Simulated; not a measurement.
# What PBE and r²SCAN cost for Cu2SnO2

The system is a crystal of composition Cu2SnO2. A run at the r²SCAN level (5 atoms, 12×12×12 k mesh) needed 81 s, on 1 thread of an Intel Xeon Platinum 8259CL (Cascade Lake). Every run below took under five minutes.

Cell: 5 atoms, space group R-3m, edges of 8.232 Å, angles of 22.7°, 14.61 Å³ per atom. Single points with forces and stress, computed with an electronic-structure code. Settings: a 12×12×12 k mesh; no spin polarisation. Each one ran with 1 thread of an Intel Xeon Platinum 8259CL (Cascade Lake).

| Method | Basis | Gap (eV) | Pressure (GPa) | Largest force (eV/Å) | Wall time | Notes |
| --- | --- | --- | --- | --- | --- | --- |
| PBE | PAW, 420 eV | none | 0.0 | 0.002 | 3.1 min | also bands on a path, DOS, Bader charges, populations and fields on a grid |
| r²SCAN | PAW, 500 eV | none | −5.2 | 0.424 | 81 s |  |

No cost ratio is given, since the runs differ in settings.

The r²SCAN run was launched with `dft run input.yaml --threads 1 --pin off --max-ram 2560MiB --backend cpu --events-out ev --progress --plain --runs-dir out`.

Times are wall-clock times, each measured once on a host shared with other jobs, which makes it rough. The times of the program are those of a development build of December 2026. The results hold for the settings shown, and need not be converged.
